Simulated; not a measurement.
# AlSiPH4 at 8 levels of theory: results, times and hardware

AlSiPH4 has 7 atoms, and is taken here with a charge of +1 and with spin multiplicity 2. A run at the CCSD(T)/def2-TZVPP level (182 basis functions) took 44 s, on 2 threads of an Intel Xeon Platinum 8581C (Emerald Rapids).

Neighbour distances include: Si–P 2.33 Å, Al–P 2.31 Å, Al–Si 2.33 Å, P–H 1.45 Å. Single points, computed with an electronic-structure code. Settings: unrestricted. Each run used 2 threads of an Intel Xeon Platinum 8581C (Emerald Rapids).

| Method | Basis | Energy (hartree) | Correlation energy (hartree) | Wall time | Notes |
| --- | --- | --- | --- | --- | --- |
| PBE-D4 | def2-TZVPP (182 functions) | −874.94435 | – | 2.3 s |  |
| r²SCAN-D4 | def2-TZVPP (182 functions) | −875.30618 | – | 5.0 s |  |
| B3LYP-D4 | def2-TZVPP (182 functions) | −875.45475 | – | 4.1 s |  |
| PBE0-D4 | def2-TZVPP (182 functions) | −875.02320 | – | 4.3 s |  |
| ωB97M-V | def2-TZVPP (182 functions) | −875.30979 | – | 10 s |  |
| B2PLYP | def2-TZVPP (182 functions) | −875.01519 | – | 5.5 s | 15 frozen orbitals |
| MP2 | def2-QZVPP (330 functions) | −874.01540 | −0.34116 | 18 s | 15 frozen orbitals |
| CCSD(T) | def2-TZVPP (182 functions) | −874.03238 | −0.38351 | 44 s | 15 frozen orbitals |

No ratio to PBE-D4/def2-TZVPP is drawn for the higher levels, because of different settings or searches for a lower state.

The CCSD(T)/def2-TZVPP run was launched with `dft run in.yaml --threads 2 --pin off --events-out ev --progress --plain --max-ram 4352MiB`.

Each time is the wall time of a single run on a host shared with other jobs, which makes it rough. The times of the program are those of a development build of December 2026. Unless noted, its times include a search for a lower state from other starts. The results hold for the settings shown, and need not be converged.
